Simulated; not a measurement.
# Timings for Li3Si2: PBE, CCSD(T) and more

Li3Si2 has 5 atoms, and is taken here with a charge of −1 and with spin multiplicity 1. A run at the CCSD(T)/def2-TZVPD level (137 basis functions) finished in 30 s, on 4 threads of an Arm Neoverse V1, building on an earlier run. Every run below took under a minute.

Neighbour distances: Si–Si 2.26 Å, Li–Si 2.44 to 2.53 Å, Li–Li 3.06 Å. Single points, run with an electronic-structure code. Settings: def2-TZVPD (137 functions). Each one ran with 4 threads of an Arm Neoverse V1.

| Method | Energy (hartree) | Correlation energy (hartree) | HOMO–LUMO gap (eV) | Wall time | Notes |
| --- | --- | --- | --- | --- | --- |
| PBE-D4 | −601.20399 | – | 0.03 | 1.4 s | no search from other starts; started from an earlier run |
| r²SCAN-D4 | −601.48470 | – | 0.12 | 3.1 s | no search from other starts; started from an earlier run |
| PBE0-D4 | −601.25667 | – | 0.83 | 6.5 s |  |
| CCSD(T) | −600.59556 | −0.43617 | – | 30 s | 10 frozen orbitals; no search from other starts; started from an earlier run |

No ratio to PBE-D4 is drawn for r²SCAN-D4, PBE0-D4 or CCSD(T), because of different settings or a start from an earlier run. The highest filled level lies above zero in at least one run, where the extra charge is then held only by the finite basis.

The CCSD(T) run was launched with `dft run in.yaml --threads 4 --pin off --events-out ev --progress --plain --max-ram 3916MiB`.

Each time is the wall time of a single run on a shared host, where other jobs can slow it. The program was a development build of December 2026, and later builds may differ in speed. Unless noted, its times include a search for a lower state from other starts. The results hold for the settings shown, and need not be converged.
